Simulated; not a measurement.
# C4H4Cl2F2: results and run times by method

C4H4Cl2F2 (SMILES CC=C(F)C(F)(Cl)Cl) has 12 atoms, and is taken here as neutral and with spin multiplicity 1. A run at the CCSD(T)/def2-SVP level (140 basis functions) finished in 24 s, on 4 threads of an Arm Neoverse V2. Every run below took under a minute.

Neighbour distances: C–Cl 1.80 Å, C–F 1.34 Å, C–C 1.34 to 1.50 Å, C–H 1.09 to 1.10 Å. Single points, computed with an electronic-structure code. Hardware for each run: 4 threads of an Arm Neoverse V2.

| Method | Basis | Energy (hartree) | Correlation energy (hartree) | Wall time | Notes |
| --- | --- | --- | --- | --- | --- |
| MP2 | def2-TZVPP (326 functions) | −1273.32395 | −1.52698 | 9.3 s | 16 frozen orbitals |
| CCSD(T) | def2-SVP (140 functions) | −1272.32569 | −1.26881 | 24 s | 16 frozen orbitals |

No cost ratio is given, since the runs differ in settings.

Another geometry was used too. Neighbour distances: C–Cl 1.79 Å, C–F 1.34 to 1.35 Å, C–C 1.32 to 1.50 Å, C–H 1.08 to 1.09 Å. Single point, run with an electronic-structure code. Settings: def2-SVP (140 functions); no search from other starts. r²SCAN-D4 took 1.7 s on 4 threads of an Arm Neoverse V2. Result: energy −1274.09083 hartree.

The CCSD(T)/def2-SVP run was launched with `dft run input.yaml --threads 4 --pin off --max-ram 7830MiB --events-out events.jsonl --progress --plain --runs-dir runs`.

Each time is the wall time of a single run on a shared host, where other jobs can slow it. The times of the program are those of a development build of December 2026. Unless noted, its times include a search for a lower state from other starts. Results belong to these settings; their convergence is not shown here.
